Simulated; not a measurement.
# C3H4B: results and run times by method

C3H4B has 8 atoms, and is taken here with a charge of +1 and with spin multiplicity 1. A run at the CCSD(T)/def2-TZVPP level (180 basis functions) took 65 s, on 2 threads of an Arm Neoverse V1.

Neighbour distances: C–C 1.46 Å, B–C 1.43 to 1.51 Å, C–H 1.09 to 1.10 Å. Single points, run with an electronic-structure code. Settings: def2-TZVPP (180 functions). Each one ran with 2 threads of an Arm Neoverse V1.
- PBE-D4: 2.4 s; energy −140.85141 hartree
- r²SCAN-D4: 4.7 s; energy −140.95354 hartree
- B3LYP-D4: 2.9 s; energy −141.06765 hartree
- PBE0-D4: 2.7 s; energy −140.86077 hartree, HOMO–LUMO gap 2.64 eV
- ωB97M-V: 18 s; energy −140.97876 hartree
- CCSD(T) (4 frozen orbitals): 65 s; energy −140.71955 hartree, correlation energy −0.58677 hartree

At the same numerical settings on the same kind of machine, r²SCAN-D4 took about 1.9 times as long as PBE-D4, ωB97M-V about 7.5 times and CCSD(T) about 27 times.

The CCSD(T) run was launched with `dft run in.yaml --threads 2 --pin off --events-out ev --progress --plain --max-ram 4352MiB`.

Each time is the wall time of a single run on a host shared with other jobs, which makes it rough. The times of the program are those of a development build of December 2026. Unless noted, its times include a search for a lower state from other starts. The results hold for the settings shown, and need not be converged.
